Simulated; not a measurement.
# NSO2: results and run times by method

NSO2 (SMILES [N-]=[O+][S+]=O) has 4 atoms, and is taken here with a charge of +1 and with spin multiplicity 1. A run at the r²SCAN-D4/def2-SVP level (60 basis functions) finished in 2.1 s, on 1 thread of an Intel Xeon at 2.5 GHz (Skylake/Cascade Lake). Every run below took under ten seconds.

Neighbour distances: S–O 1.40 to 1.70 Å, N–O 1.18 Å. Single points, run with an electronic-structure code. Each one ran with 1 thread of an Intel Xeon at 2.5 GHz (Skylake/Cascade Lake).
- r²SCAN-D4 (def2-SVP, 60 functions; no search from other starts): 2.1 s; energy −602.41982 hartree
- HF (STO-3G, 24 functions): 0.47 s; energy −594.01505 hartree

No ratio is drawn from the two times, since the runs differ in settings.

The r²SCAN-D4/def2-SVP run was launched with `dft run input.yaml --threads 1 --pin off --max-ram 2610MiB --events-out events.jsonl --progress --plain --runs-dir runs`.

Each time is the wall time of a single run on a shared host, where other jobs can slow it. The program was a development build of December 2026, and later builds may differ in speed. Unless noted, its times include a search for a lower state from other starts. Results belong to these settings; their convergence is not shown here.
